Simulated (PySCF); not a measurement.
# How long does BHandHLYP take for C9H8?

C9H8 (SMILES C#CC=CC(C)=CC#C) has 17 atoms, and is taken here as neutral and with spin multiplicity 1. An NMR calculation at the BHandHLYP/pcSseg-1 level (193 basis functions) needed 23 s in PySCF, on 1 thread of an Arm Neoverse V2. Every run below took under a minute.

Neighbour distances: C–C 1.20 to 1.50 Å, C–H 1.05 to 1.09 Å. NMR calculations, run with PySCF 2.14.0 (with in-house routines). Settings: pcSseg-1 (193 functions); density fitting. Each run used 1 thread of an Arm Neoverse V2.

| Method | Mean C shielding (ppm) | Mean H shielding (ppm) | HOMO–LUMO gap (eV) | Wall time |
| --- | --- | --- | --- | --- |
| BP86 | 79.2 | 27.76 | 2.70 | 34 s |
| BHandHLYP | 83.4 | 27.99 | 6.04 | 23 s |

With matching settings and hardware, BHandHLYP took about 0.69 times as long as BP86. A ratio under one can come from fewer iterations or a quieter host.

Each time is the wall time of a single run on a shared host, where other jobs can slow it. The results hold for the settings shown, and need not be converged.
